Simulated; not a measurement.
# C4H8F2Se: results and run times by method

C4H8F2Se (SMILES CCC[Se]C(F)F) has 15 atoms, and is taken here as neutral and with spin multiplicity 1. A run at the r²SCAN-D4/def2-SVP level (156 basis functions) needed 1.4 s, on 4 threads of an Intel Xeon Platinum 8375C (Ice Lake).

Neighbour distances: C–Se 1.97 to 1.99 Å, C–F 1.34 to 1.35 Å, C–C 1.52 Å, C–H 1.09 to 1.10 Å. Single points, run with an electronic-structure code. Hardware for each run: 4 threads of an Intel Xeon Platinum 8375C (Ice Lake).

| Method | Basis | Energy (hartree) | Wall time | Notes |
| --- | --- | --- | --- | --- |
| r²SCAN-D4 | def2-SVP (156 functions) | −2757.71966 | 1.4 s | no search from other starts |
| HF | STO-3G (56 functions) | −2723.92232 | 0.24 s |  |

No ratio is drawn from the two times, since the runs differ in settings.

The r²SCAN-D4/def2-SVP run was launched with `dft run input.yaml --threads 4 --pin off --max-ram 7830MiB --events-out events.jsonl --progress --plain --runs-dir runs`.

Each time is the wall time of a single run on a host shared with other jobs, which makes it rough. The program was a development build of December 2026, and later builds may differ in speed. Unless noted, its times include a search for a lower state from other starts. The results hold for the settings shown, and need not be converged.
